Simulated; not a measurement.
# BSiH4OCl at 2 levels of theory: results, times and hardware

BSiH4OCl has 8 atoms, and is taken here with a charge of +1 and with spin multiplicity 2. A run at the B3LYP/6-31G* level (76 basis functions) finished in 14 s, on 1 thread of an Arm Neoverse V2. Every run below took under a minute.

Neighbour distances include: B–Cl 1.78 Å, B–Si 2.02 Å, B–O 1.34 Å, Si–H 1.49 Å. Single points, computed with an electronic-structure code. Settings: unrestricted. Each run used 1 thread of an Arm Neoverse V2.

| Method | Basis | Energy (hartree) | Wall time |
| --- | --- | --- | --- |
| HF | 3-21G (52 functions) | −845.69189 | 2.0 s |
| B3LYP | 6-31G* (76 functions) | −851.86561 | 14 s |

No ratio is drawn from the two times, since the runs differ in settings.

The B3LYP/6-31G* run was launched with `dft run molecule.yaml --threads 1 --pin off --max-ram 2610MiB --events-out events.jsonl --progress --plain --runs-dir runs`.

Each time is the wall time of a single run on a shared host, where other jobs can slow it. The program was a development build of December 2026, and later builds may differ in speed. Unless noted, its times include a search for a lower state from other starts. The results hold for the settings shown, and need not be converged.
